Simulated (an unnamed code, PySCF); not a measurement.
# How long does CCSD(T) take for C5H7N?

C5H7N (SMILES Cc1cc[nH]c1) has 13 atoms, and is taken here as neutral and with spin multiplicity 3, which need not be its ground state. A run at the CCSD(T)/cc-pVDZ level (119 basis functions) needed 6.9 min in the unnamed code, on 1 thread of an Arm Neoverse V2.

Neighbour distances: C–N 1.36 to 1.37 Å, C–C 1.37 to 1.49 Å, N–H 1.00 Å, C–H 1.08 to 1.09 Å. Single points, run with the unnamed code. Settings: unrestricted.

| Method | Basis | Energy (hartree) | Correlation energy (hartree) | Wall time | Hardware | Notes |
| --- | --- | --- | --- | --- | --- | --- |
| BLYP | cc-pVDZ (119 functions) | −249.20421 | – | 25 s | 1 thread, Arm Neoverse V2 |  |
| PBE | cc-pVDZ (119 functions) | −249.00609 | – | 26 s | 1 thread, Arm Neoverse V2 |  |
| r²SCAN | cc-pVDZ (119 functions) | −249.19274 | – | 75 s | 1 thread, Arm Neoverse V2 |  |
| HF | cc-pVDZ (119 functions) | −247.73419 | – | 9.9 s | 1 thread, Arm Neoverse V2 |  |
| B3LYP | 6-31G* (104 functions) | −249.31491 | – | 35 s | 1 thread, Arm Neoverse V2 |  |
| MP2 | cc-pVDZ (119 functions) | −248.50576 | −0.77158 | 11 s | 1 thread, Arm Neoverse V2 | 6 frozen orbitals |
| RPA@PBE | 6-31G (68 functions) | −248.40788 | −0.83454 | 15 s | 1 thread, Arm Neoverse V1 | 6 frozen orbitals |
| CCSD(T) | cc-pVDZ (119 functions) | −248.60708 | −0.87289 | 6.9 min | 1 thread, Arm Neoverse V2 | 6 frozen orbitals |

No ratio to PBE/cc-pVDZ is drawn for the higher levels, because of different hardware or settings or searches for a lower state. ⟨S²⟩ of the unrestricted determinant reaches 2.22, against 2.00 for a pure spin state. MP2/cc-pVDZ gives 88 % of the correlation energy of CCSD(T)/cc-pVDZ.

Another geometry was used too. Neighbour distances: C–N 1.36 Å, C–C 1.37 to 1.49 Å, N–H 1.01 Å, C–H 1.07 to 1.09 Å. Single points, run with PySCF 2.14.0. Settings: cc-pVDZ (119 functions); unrestricted. Each run used 1 thread of an Arm Neoverse V2.

| Method | Energy (hartree) | Dipole (D) | Notes |
| --- | --- | --- | --- |
| PBE | −249.00360 | 1.03 |  |
| r²SCAN | −249.19063 | 0.96 |  |
| PBE0 | −249.04030 | 0.97 |  |
| B2PLYP | −249.04864 | – | 6 frozen orbitals |

The CCSD(T)/cc-pVDZ run was launched with `dft run input.yaml --threads 1 --pin off --max-ram 3480MiB --events-out events.jsonl --progress --plain --runs-dir runs`.

Times are wall-clock times, each measured once on a host shared with other jobs, which makes it rough. The unnamed code was a development build of December 2026, and later builds may differ in speed. Unless noted, its times include a search for a lower state from other starts. Results belong to these settings; their convergence is not shown here.
